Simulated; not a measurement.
# How long does r²SCAN take for AlSiHOClF?

AlSiHOClF has 6 atoms, and is taken here as neutral and with spin multiplicity 1. A run at the r²SCAN-D4/def2-SVP level (87 basis functions) finished in 2.5 s, on 1 thread of an Intel Xeon Platinum 8259CL (Cascade Lake).

Neighbour distances include: Al–Cl 2.05 Å, Al–F 1.67 Å, Si–O 1.51 Å, Al–O 1.87 Å. Single points, computed with an electronic-structure code. Each run used 1 thread of an Intel Xeon Platinum 8259CL (Cascade Lake).

| Method | Basis | Energy (hartree) | HOMO–LUMO gap (eV) | Wall time | Notes |
| --- | --- | --- | --- | --- | --- |
| r²SCAN-D4 | def2-SVP (87 functions) | −1167.35788 | 2.31 | 2.5 s | no search from other starts |
| HF | STO-3G (38 functions) | −1151.83627 | – | 0.60 s |  |

No ratio is drawn from the two times, since the runs differ in settings.

The r²SCAN-D4/def2-SVP run was launched with `dft run input.yaml --threads 1 --pin off --max-ram 2610MiB --events-out events.jsonl --progress --plain --runs-dir runs`.

Each time is the wall time of a single run on a host shared with other jobs, which makes it rough. The program was a development build of December 2026, and later builds may differ in speed. Unless noted, its times include a search for a lower state from other starts. Results belong to these settings; their convergence is not shown here.
